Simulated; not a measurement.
# Cd2S2 at 6 levels of theory: results, times and hardware

Cd2S2 has 4 atoms, and is taken here with a charge of +1 and with spin multiplicity 2. A run at the B2PLYP/def2-TZVP level (154 basis functions) needed 16 s, on 2 threads of an Arm Neoverse V1, building on an earlier run. Every run below took under a minute.

Neighbour distances: Cd–S 2.58 Å, S–S 2.32 Å. Single points, computed with an electronic-structure code. Settings: def2-TZVP (154 functions); unrestricted; no search from other starts; core potential; started from an earlier run. Each run used 2 threads of an Arm Neoverse V1.

| Method | Energy (hartree) | Wall time | Notes |
| --- | --- | --- | --- |
| PBE-D4 | −1131.36749 | 7.5 s |  |
| r²SCAN-D4 | −1131.73842 | 34 s |  |
| BHLYP-D4 | −1131.48825 | 15 s |  |
| LC-ωPBE | −1131.44134 | 19 s |  |
| PBE0-D4 | −1131.38713 | 21 s |  |
| B2PLYP | −1131.12473 | 16 s | 10 frozen orbitals |

No ratio to PBE-D4 is drawn for the higher levels, because of a start from an earlier run.

The B2PLYP run was launched with `dft run in.yaml --threads 2 --pin off --events-out ev --progress --plain --max-ram 4352MiB`.

Each time is the wall time of a single run on a host shared with other jobs, which makes it rough. The program was a development build of December 2026, and later builds may differ in speed. Results belong to these settings; their convergence is not shown here.
